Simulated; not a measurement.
# The cost of calculations on PtSe2

PtSe2 has 3 atoms, and is taken here with a charge of +1 and with spin multiplicity 4, which need not be its ground state. A run at the CCSD(T)/def2-SVP level (96 basis functions) took 9.0 s, on 4 threads of an Arm Neoverse V2, building on an earlier run. Every run below took under a minute.

Neighbour distances: Pt–Se 2.33 Å, Se–Se 2.56 Å. Single points, computed with an electronic-structure code. Settings: unrestricted; no search from other starts; core potential; started from an earlier run. Each run used 4 threads of an Arm Neoverse V2.

| Method | Basis | Energy (hartree) | Correlation energy (hartree) | Wall time | Notes |
| --- | --- | --- | --- | --- | --- |
| PBE-D4 | def2-TZVP (136 functions) | −4921.51567 | – | 2.4 s |  |
| revPBE-D4 | def2-TZVP (136 functions) | −4921.88466 | – | 2.4 s |  |
| B97M-V | def2-TZVP (136 functions) | −4921.27387 | – | 11 s |  |
| r²SCAN-D4 | def2-TZVP (136 functions) | −4922.20525 | – | 6.0 s |  |
| PBE0-D4 | def2-TZVP (136 functions) | −4921.59718 | – | 4.6 s |  |
| r²SCAN0-D4 | def2-TZVP (136 functions) | −4922.11576 | – | 9.0 s |  |
| ωB97X-V | def2-TZVP (136 functions) | −4921.66533 | – | 16 s |  |
| MP2 | def2-TZVP (136 functions) | −4918.76979 | −0.91743 | 3.8 s | 18 frozen orbitals |
| RPA@PBE | def2-TZVP (136 functions) | −4919.08826 | −1.31579 | 4.2 s | 18 frozen orbitals |
| CCSD(T) | def2-SVP (96 functions) | −4918.03144 | −0.79346 | 9.0 s | 18 frozen orbitals |

No ratio to PBE-D4/def2-TZVP is drawn for the higher levels, because of different settings or a start from an earlier run. ⟨S²⟩ of the unrestricted determinant reaches 3.92, against 3.75 for a pure spin state.

The CCSD(T)/def2-SVP run was launched with `dft run in.yaml --threads 4 --pin off --events-out ev --progress --plain --max-ram 3916MiB`.

Times are wall-clock times, each measured once on a host shared with other jobs, which makes it rough. The program was a development build of December 2026, and later builds may differ in speed. The results hold for the settings shown, and need not be converged.
